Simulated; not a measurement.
The cost of calculations on In5Sn2

In5Sn2 has 7 atoms, and is taken here as neutral and with spin multiplicity 2. A run at the MP2/def2-SVP level (182 basis functions) needed 18 s, on 4 threads of an Arm Neoverse V2, building on an earlier run. Every run below took under a minute.

Neighbour distances: Sn–Sn 2.94 Å, In–Sn 2.87 to 3.27 Å, In–In 3.00 to 3.50 Å. Single points, run with an electronic-structure code. Settings: unrestricted; no search from other starts; core potential; started from an earlier run. Each one ran with 4 threads of an Arm Neoverse V2.

Method     Basis                      Energy (hartree)  Correlation energy (hartree)  Wall time  Notes
PBE-D4     def2-SVP (182 functions)   −1379.56204       –                             8.5 s
r²SCAN-D4  def2-TZVP (350 functions)  −1380.06699       –                             44 s
PBE0-D4    def2-SVP (182 functions)   −1379.54345       –                             16 s
MP2        def2-SVP (182 functions)   −1373.54469       −0.64286                      18 s       28 frozen orbitals

No ratio to PBE-D4/def2-SVP is drawn for r²SCAN-D4/def2-TZVP, PBE0-D4/def2-SVP or MP2/def2-SVP, because of different settings or a start from an earlier run. ⟨S²⟩ of the unrestricted determinant reaches 1.54, against 0.75 for a pure spin state.

The MP2/def2-SVP run was launched with:
    dft run in.yaml --threads 4 --pin off --events-out ev --progress --plain --max-ram 6963MiB

Each time is the wall time of a single run on a shared host, where other jobs can slow it. The times of the program are those of a development build of December 2026. The results hold for the settings shown, and need not be converged.
